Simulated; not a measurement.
The cost of calculations on Ga12NO16

The system is a supercell of composition Ga12NO16 with a charge of +1 per cell. A run at the HSE06 level (29 atoms, 1×1×1 shifted k mesh) took 12 s, on one NVIDIA H100 GPU and 2 threads of an AMD EPYC 7R13 (Zen 3), building on an earlier run. Every run below took under a minute.

Cell: 29 atoms, edges of 9.250, 5.877 and 6.416 Å, angles of 103.3°, 103.9° and 90°, 11.34 Å³ per atom. Single points with forces, computed with an electronic-structure code. Settings: a 1×1×1 shifted k mesh; no spin polarisation. Each run used one NVIDIA H100 GPU and 2 threads of an AMD EPYC 7R13 (Zen 3).

Method  Basis                         Gap (eV)  Largest force (eV/Å)  Wall time  Notes
PBE     PAW (an earlier set), 550 eV  3.96      0.032                 4.6 s
r²SCAN  PAW (an earlier set), 500 eV  4.46      0.282                 3.9 s
HSE06   PAW (an earlier set), 420 eV  5.67      0.345                 12 s       started from an earlier run; also populations and analysis of states

No ratio to PBE is drawn for r²SCAN or HSE06, since the runs differ in settings. At one k point in this cell, the results of HSE06 may be off.

Each time is the wall time of a single run on a shared host, where other jobs can slow it. Other jobs may have used the GPU too. The program was a development build of December 2026, and later builds may differ in speed. Gaps lie between the cell's highest filled and lowest empty level on the k mesh. The 1×1×1 mesh is coarse, and a denser one would cost more. Results belong to these settings; their convergence is not shown here.
